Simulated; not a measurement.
# Timings for HfH5O4F: HF and B3LYP

HfH5O4F has 11 atoms, and is taken here as neutral and with spin multiplicity 1. A geometry optimisation at the B3LYP/def2-SVP level (127 basis functions) needed 36 s, on 4 threads of an Arm Neoverse V2. Every run below took under five minutes.

Neighbour distances at the start: Hf–F 1.97 Å, Hf–O 1.93 to 1.94 Å, O–H 0.96 to 0.99 Å. No bond of normal length joins HfH3O3F and H2O, which come within 2.12 Å. Geometry optimisation, run with an electronic-structure code. Settings: def2-SVP (127 functions); core potential. B3LYP took 36 s on 4 threads of an Arm Neoverse V2. Result: energy −451.77703 hartree, dipole 1.89 D.

Neighbour distances at the start: Hf–F 1.97 Å, Hf–O 1.93 to 1.94 Å, O–H 0.94 to 0.97 Å. No bond of normal length joins HfH3O3F and H2O, which come within 2.12 Å. Geometry optimisation, computed with an electronic-structure code. Settings: def2-SVP (127 functions); core potential. HF took 71 s on 2 threads of an AMD EPYC 7R43 (Zen 3). Result: energy −449.26879 hartree, dipole 2.27 D.

The B3LYP run was launched with `dft run input.yaml --threads 4 --pin off --max-ram 5120MiB --backend cpu --events-out ev --progress --plain --runs-dir out`.

Each time is the wall time of a single run on a host shared with other jobs, which makes it rough. The program was a development build of December 2026, and later builds may differ in speed. Unless noted, its times include a search for a lower state from other starts. The results hold for the settings shown, and need not be converged.
